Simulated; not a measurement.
# LiGeNHOCl: results and run times by method

LiGeNHOCl has 6 atoms, and is taken here as neutral and with spin multiplicity 1. A run at the CCSD(T)/def2-SVP level (92 basis functions) took 11 s, on 1 thread of an Arm Neoverse V1. Every run below took under a minute.

Neighbour distances include: Ge–Cl 2.34 Å, Ge–O 1.68 Å, Ge–N 1.69 Å, Li–Ge 2.66 Å. Single points, computed with an electronic-structure code. Each one ran with 1 thread of an Arm Neoverse V1.

| Method | Basis | Energy (hartree) | Correlation energy (hartree) | HOMO–LUMO gap (eV) | Dipole (D) | Wall time | Notes |
| --- | --- | --- | --- | --- | --- | --- | --- |
| PBE0 | def2-TZVPD (203 functions) | −2674.88943 | – | 5.55 | 5.71 | 15 s | also forces |
| MP2 | def2-TZVPP (185 functions) | −2673.28481 | −0.93288 | – | – | 7.5 s | 16 frozen orbitals |
| CCSD(T) | def2-SVP (92 functions) | −2672.51338 | −0.75881 | – | – | 11 s | 16 frozen orbitals |

No ratio to PBE0/def2-TZVPD is drawn for MP2/def2-TZVPP or CCSD(T)/def2-SVP, since the runs differ in settings.

Another geometry was used too. Neighbour distances include: Ge–Cl 2.28 Å, Ge–O 1.63 Å, Ge–N 1.69 Å, Li–Ge 2.66 Å. Single point, computed with an electronic-structure code. Settings: def2-SVP (92 functions); no search from other starts. r²SCAN-D4 took 3.6 s on 1 thread of an Arm Neoverse V1. Result: energy −2674.77065 hartree.

The CCSD(T)/def2-SVP run was launched with `dft run input.yaml --threads 1 --pin off --max-ram 2610MiB --events-out events.jsonl --progress --plain --runs-dir runs`.

Times are wall-clock times, each measured once on a shared host, where other jobs can slow it. The program was a development build of December 2026, and later builds may differ in speed. Unless noted, its times include a search for a lower state from other starts. The results hold for the settings shown, and need not be converged.
